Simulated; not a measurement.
The cost of calculations on C3H9NOSi

C3H9NOSi (SMILES CC(C)O[Si]N) has 15 atoms, and is taken here as neutral and with spin multiplicity 1. A run at the CCSD(T)/def2-TZVPP level (323 basis functions) needed 30 min, on 4 threads of an Arm Neoverse V1.

Neighbour distances include: Si–O 1.66 Å, Si–N 1.71 Å, C–O 1.42 Å, C–C 1.51 Å. Single points, computed with an electronic-structure code. Each run used 4 threads of an Arm Neoverse V1.

Method      Basis                       Energy (hartree)  Correlation energy (hartree)  HOMO–LUMO gap (eV)  Dipole (D)  Wall time  Notes
LDA         def2-TZVPP (323 functions)  −536.10134        –                             3.86                –           2.2 s
revPBE-D4   def2-TZVPP (323 functions)  −539.26203        –                             3.93                –           3.9 s
B97M-V      def2-TZVPP (323 functions)  −539.26825        –                             4.33                –           17 s
r²SCAN-D4   def2-TZVPP (323 functions)  −539.20181        –                             4.23                1.05        8.5 s      also forces
HSE06-D4    def2-TZVPP (323 functions)  −538.94362        –                             5.06                –           6.0 s
PBE0-D4     def2-TZVPP (323 functions)  −538.96450        –                             5.84                –           6.0 s
r²SCAN0-D4  def2-TZVPP (323 functions)  −539.16970        –                             6.04                –           9.5 s
PBE-QIDH    def2-TZVPP (323 functions)  −538.83597        –                             –                   –           12 s       10 frozen orbitals
MP2         def2-QZVPP (625 functions)  −538.42926        −1.15279                      –                   –           57 s       10 frozen orbitals
RPA@PBE     def2-TZVPP (323 functions)  −538.95710        −1.76913                      –                   –           13 s       10 frozen orbitals
CCSD(T)     def2-TZVPP (323 functions)  −538.42893        −1.17373                      –                   –           30 min     10 frozen orbitals

At the same numerical settings on the same kind of machine, PBE-QIDH/def2-TZVPP took about 5.2 times as long as LDA/def2-TZVPP, RPA@PBE/def2-TZVPP about 5.9 times and CCSD(T)/def2-TZVPP about 810 times. No ratio to LDA/def2-TZVPP is drawn for r²SCAN-D4/def2-TZVPP or MP2/def2-QZVPP, since the runs differ in settings.

The CCSD(T)/def2-TZVPP run was launched with:
    dft run in.yaml --threads 4 --pin off --events-out ev --progress --plain --max-ram 11315MiB

Times are wall-clock times, each measured once on a host shared with other jobs, which makes it rough. The program was a development build of December 2026, and later builds may differ in speed. Unless noted, its times include a search for a lower state from other starts. The results hold for the settings shown, and need not be converged.
